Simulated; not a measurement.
# Mg7Zn17O24: results and run times by method

The system is a periodic cell of composition Mg7Zn17O24. A run at the HSE06 level (96 atoms, 1×1×1 k mesh) needed 64 s, on one NVIDIA GB300 GPU and 8 threads of an Arm Neoverse V2. Every run below took under five minutes.

Cell: 96 atoms, space group P1, edges of 9.733, 11.231 and 10.373 Å, angles of 90°, 11.81 Å³ per atom. Single points with forces, populations and analysis of states, run with an electronic-structure code. Settings: a 1×1×1 k mesh; no spin polarisation. Each one ran with one NVIDIA GB300 GPU and 8 threads of an Arm Neoverse V2.

| Method | Basis | Gap (eV) | Largest force (eV/Å) | Wall time |
| --- | --- | --- | --- | --- |
| PBE | PAW, 420 eV | 1.44 | 0.227 | 6.2 s |
| r²SCAN | PAW, 500 eV | 1.90 | 0.131 | 9.6 s |
| HSE06 | PAW, 420 eV | 3.19 | 0.191 | 64 s |

No ratio to PBE is drawn for r²SCAN or HSE06, because of different settings or a GPU on a shared host. The gap is 1.75 eV wider with HSE06 than with PBE.

The HSE06 run was launched with `dft run in.yaml --threads 8 --pin off --max-ram 118750MiB --runs-dir r --events-out ev --progress --plain --backend cuda --devices 0,`.

Times are wall-clock times, each measured once on a shared host, where other jobs can slow it. Other jobs may have used the GPU too. The times of the program are those of a development build of December 2026. Gaps are read on the k mesh, which can miss the band edges. The results hold for the settings shown, and need not be converged.
